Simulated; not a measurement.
# What PBE and CCSDT(Q) cost for C2HGe

C2HGe has 4 atoms, and is taken here with a charge of +1 and with spin multiplicity 1. A run at the CCSDT(Q)/cc-pVTZ level (117 basis functions) finished in 7.0 s, on one NVIDIA H100 GPU and 2 threads of an AMD EPYC 7R13 (Zen 3). Every run below took under a minute.

Neighbour distances: Ge–C 1.90 Å, C–C 1.22 Å, C–H 1.07 Å. Single points, run with an electronic-structure code.

| Method | Basis | Energy (hartree) | Correlation energy (hartree) | Wall time | Hardware | Notes |
| --- | --- | --- | --- | --- | --- | --- |
| PBE | cc-pVDZ (60 functions) | −2152.99377 | – | 1.8 s | 1 thread, Arm Neoverse V1 | unrestricted |
| B97M-V | cc-pVDZ (60 functions) | −2153.01769 | – | 8.0 s | 1 thread, Arm Neoverse V1 | unrestricted |
| r²SCAN | cc-pVDZ (60 functions) | −2153.33872 | – | 4.8 s | 1 thread, Arm Neoverse V1 | unrestricted |
| HF | cc-pVDZ (60 functions) | −2151.31069 | – | 4.6 s | 1 thread, Arm Neoverse V1 | unrestricted |
| B3LYP | cc-pVDZ (60 functions) | −2153.45517 | – | 2.4 s | 1 thread, Arm Neoverse V1 | unrestricted |
| PBE0 | cc-pVDZ (60 functions) | −2153.04363 | – | 3.2 s | 1 thread, Arm Neoverse V1 | unrestricted |
| ωB97M-V | cc-pVDZ (60 functions) | −2153.26743 | – | 10 s | 1 thread, Arm Neoverse V1 | unrestricted |
| B2PLYP | cc-pVDZ (60 functions) | −2152.91729 | – | 3.8 s | 1 thread, Arm Neoverse V1 | 16 frozen orbitals; unrestricted |
| RPA@PBE | cc-pVDZ (60 functions) | −2151.76974 | −0.49440 | 2.9 s | 1 thread, Arm Neoverse V1 | 16 frozen orbitals; unrestricted |
| MRCISD+Q(8,8) | cc-pVDZ (60 functions) | −2151.64687 | – | 17 s | 1 thread, Arm Neoverse V1 | frozen core |
| CCSD(T) | cc-pVDZ (60 functions) | −2151.66462 | −0.35396 | 2.0 s | 1 thread, Arm Neoverse V1 | 11 frozen orbitals |
| CCSD(T) | cc-pVTZ (117 functions) | −2151.79831 | −0.39604 | 4.6 s | 1 thread, AMD EPYC 7R13 (Zen 3) | 16 frozen orbitals |
| BCCD(T) | cc-pVDZ (60 functions) | −2151.64739 | −0.33669 | 8.5 s | 1 thread, Arm Neoverse V1 | 16 frozen orbitals; unrestricted |
| CCSDT(Q) | cc-pVDZ (60 functions) | −2151.64959 | −0.33893 | 18 s | 1 thread, Arm Neoverse V1 | 16 frozen orbitals |
| CCSDT(Q) | cc-pVTZ (117 functions) | −2151.80051 | −0.39823 | 7.0 s | 1 × NVIDIA H100 + 2 threads, AMD EPYC 7R13 (Zen 3) | 16 frozen orbitals |

At the same numerical settings on the same kind of machine, CCSDT(Q)/cc-pVDZ took about 1.1 times as long as MRCISD+Q(8,8)/cc-pVDZ. No ratio to MRCISD+Q(8,8)/cc-pVDZ is drawn for the other higher levels, since the runs differ in hardware or settings. CCSDT(Q)/cc-pVTZ lies 2.20 millihartree below CCSD(T)/cc-pVTZ.

The CCSDT(Q)/cc-pVTZ run was launched with `dft run in.yaml --threads 2 --pin off --events-out ev --progress --plain --max-ram 15360MiB --backend cuda --devices 0, --max-vram 18GiB`.

Each time is the wall time of a single run on a shared host, where other jobs can slow it. Other jobs may have used the GPU too. The times of the program are those of a development build of December 2026. Unless noted, its times include a search for a lower state from other starts. Results belong to these settings; their convergence is not shown here.
